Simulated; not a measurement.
# Timings for YN2H5O: HF and r²SCAN

YN2H5O has 9 atoms, and is taken here as neutral and with spin multiplicity 1. A run at the r²SCAN-D4/def2-SVP level (98 basis functions) needed 2.1 s, on 2 threads of an Arm Neoverse V1. Every run below took under ten seconds.

Neighbour distances include: Y–O 1.99 Å, Y–N 2.12 Å, Y–H 2.64 to 2.72 Å, O–H 0.97 Å. Single points, computed with an electronic-structure code. Each run used 2 threads of an Arm Neoverse V1.

| Method | Basis | Energy (hartree) | HOMO–LUMO gap (eV) | Wall time | Notes |
| --- | --- | --- | --- | --- | --- |
| r²SCAN-D4 | def2-SVP (98 functions) | −225.92823 | 3.39 | 2.1 s | no search from other starts; core potential |
| HF | STO-3G (47 functions) | −3481.79034 | – | 0.34 s |  |

No cost ratio is given, since the runs differ in settings.

The r²SCAN-D4/def2-SVP run was launched with `dft run input.yaml --threads 2 --pin off --max-ram 5220MiB --events-out events.jsonl --progress --plain --runs-dir runs`.

Times are wall-clock times, each measured once on a host shared with other jobs, which makes it rough. The times of the program are those of a development build of December 2026. Unless noted, its times include a search for a lower state from other starts. The results hold for the settings shown, and need not be converged.
